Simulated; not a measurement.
# Timings for B2H2IF: PBE, CCSD(T) and more

B2H2IF has 6 atoms, and is taken here as neutral and with spin multiplicity 1. A run at the CCSD(T)/def2-TZVPP level (171 basis functions) needed 90 s, on 2 threads of an Intel Xeon Platinum 8259CL (Cascade Lake). Every run below took under five minutes.

Neighbour distances include: I–F 2.10 Å, B–I 2.18 Å, B–B 1.75 Å, I–H 1.62 Å. Single points, computed with an electronic-structure code. Settings: def2-TZVPP (171 functions); core potential. Hardware for each run: 2 threads of an Intel Xeon Platinum 8259CL (Cascade Lake).
- PBE-D4: 5.5 s; energy −448.06532 hartree
- r²SCAN-D4: 6.5 s; energy −448.28168 hartree
- B3LYP-D4: 4.7 s; energy −448.36120 hartree
- PBE0-D4: 4.8 s; energy −448.09008 hartree, HOMO–LUMO gap 1.99 eV
- ωB97M-V: 10 s; energy −448.17193 hartree
- CCSD(T) (7 frozen orbitals): 90 s; energy −447.38874 hartree, correlation energy −0.97443 hartree

With matching settings and hardware, r²SCAN-D4 took about 1.2 times as long as PBE-D4, ωB97M-V about 1.8 times and CCSD(T) about 16 times.

The CCSD(T) run was launched with `dft run in.yaml --threads 2 --pin off --events-out ev --progress --plain --max-ram 4352MiB`.

Times are wall-clock times, each measured once on a host shared with other jobs, which makes it rough. The times of the program are those of a development build of December 2026. Unless noted, its times include a search for a lower state from other starts. Results belong to these settings; their convergence is not shown here.
